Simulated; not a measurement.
# The cost of calculations on In4PN3

The system is a crystal of composition In4PN3. A run at the HSE06 level (8 atoms, 4×4×2 k mesh) took 2.5 min, on 4 threads of an Arm Neoverse V2. Every run below took under five minutes.

Cell: 8 atoms, space group Pm, edges of 6.011, 3.682 and 6.433 Å, angles of 90°, 89.5° and 90°, 17.80 Å³ per atom. Single points with forces, stress and bands on a path, computed with an electronic-structure code. Settings: no spin polarisation. Each one ran with 4 threads of an Arm Neoverse V2.
- PBE (plane waves to 420 eV with PAW; 4×8×4 mesh): 21 s; no gap, pressure 3.1 GPa, largest force 0.066 eV/Å
- r²SCAN (plane waves to 500 eV with PAW; 4×8×4 mesh): 28 s; gap 0.08 eV, pressure 0.0 GPa, largest force 0.009 eV/Å
- HSE06 (plane waves to 420 eV with PAW; 4×4×2 mesh): 2.5 min; gap 0.10 eV, pressure −0.8 GPa, largest force 0.167 eV/Å

No ratio to PBE is drawn for r²SCAN or HSE06, since the runs differ in settings.

Starting cell: 8 atoms, space group Pm, edges of 6.071, 3.719 and 6.496 Å, angles of 90°, 89.6° and 90°, 18.33 Å³ per atom. Relaxation of cell and atoms, computed with an electronic-structure code. Settings: plane waves to 500 eV with PAW; a 4×6×4 k mesh; no spin polarisation. r²SCAN took 76 s on 4 threads of an Arm Neoverse V2. Result: relaxed volume 17.80 Å³/atom, gap 0.08 eV.

The HSE06 run was launched with `dft run input.yaml --threads 4 --pin off --max-ram 6451MiB --backend cpu --events-out ev --progress --plain --runs-dir out`.

Times are wall-clock times, each measured once on a shared host, where other jobs can slow it. The program was a development build of December 2026, and later builds may differ in speed. Gaps are read on the k mesh, which can miss the band edges. Results belong to these settings; their convergence is not shown here.
